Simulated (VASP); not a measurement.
# Pt: results and run times by method

The system is a crystal of composition Pt. A relaxation of cell and atoms at the r²SCAN level (8 atoms, 8×8×8 k mesh) needed 5.2 min in VASP, with 4 MPI ranks on an Intel Xeon 6975P-C (Granite Rapids). Every run below took under ten minutes.

Starting cell: 8 atoms, space group Pm-3n, edges of 5.043 Å, angles of 90°, 16.03 Å³ per atom. Relaxations of cell and atoms, run with VASP 6.6.1. Settings: no spin polarisation.

| Method | Basis | k mesh | Relaxed volume (Å³/atom) | Gap (eV) | Wall time | Hardware |
| --- | --- | --- | --- | --- | --- | --- |
| PBE | PAW (Pt), 600 eV | 8×8×8 | 16.20 | none | 3.9 min | 1 MPI rank, Intel Xeon 6975P-C (Granite Rapids) |
| PBEsol | PAW (Pt), 600 eV | 4×4×4 | 15.58 | none | 5.5 min | 1 MPI rank, Intel Xeon Platinum 8259CL (Cascade Lake) |
| r²SCAN | PAW (Pt), 550 eV | 8×8×8 | 15.89 | none | 5.2 min | 4 MPI ranks, Intel Xeon 6975P-C (Granite Rapids) |

No ratio to PBE is drawn for r²SCAN, since the runs differ in hardware and settings. The time of r²SCAN includes a first relaxation with PBE, which took 52 s. A busy host probably lengthened the run of r²SCAN.

Each step of the r²SCAN run was launched with `mpirun -np 4 vasp_std > vasp.out`.

Times are wall-clock times, each measured once on a shared host, where other jobs can slow it. Results belong to these settings; their convergence is not shown here.
